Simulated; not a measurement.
# CuZn16Si15P32: results and run times by method

The system is a supercell of composition CuZn16Si15P32. A run at the HSE06 level (64 atoms, 1×1×1 shifted k mesh) finished in 65 s, on one NVIDIA GB300 GPU and 8 threads of an Arm Neoverse V2.

Cell: 64 atoms, edges of 10.705, 10.705 and 10.445 Å, angles of 90°, 18.70 Å³ per atom. Single point with forces, populations and analysis of states, computed with an electronic-structure code. Settings: plane waves to 420 eV with PAW; a 1×1×1 shifted k mesh; spin-polarised; symmetry off. HSE06 took 65 s on one NVIDIA GB300 GPU and 8 threads of an Arm Neoverse V2. Result: largest force 0.400 eV/Å.

At one k point in this cell, the results of HSE06 may be off.

Starting cell: 64 atoms, edges of 10.705, 10.705 and 10.445 Å, angles of 90°, 18.70 Å³ per atom. Its atoms' positions may differ from those above. Relaxation of the atoms, run with an electronic-structure code. Further output: populations. Settings: plane waves to 420 eV with PAW; a 1×1×1 shifted k mesh; spin-polarised; symmetry off. PBEsol took 10 s on one NVIDIA GB300 GPU and 8 threads of an Arm Neoverse V2. Result: gap 0.10 eV, net moment 1.00 μB.

The HSE06 run was launched with `dft run in.yaml --threads 8 --pin off --max-ram 118750MiB --runs-dir r --events-out ev --progress --plain --backend cuda --devices 0,`.

Each time is the wall time of a single run on a host shared with other jobs, which makes it rough. Other jobs may have used the GPU too. The times of the program are those of a development build of December 2026. With spin, its times can include a search for a lower state. Gaps lie between the cell's highest filled and lowest empty level on the k mesh. Results belong to these settings; their convergence is not shown here.
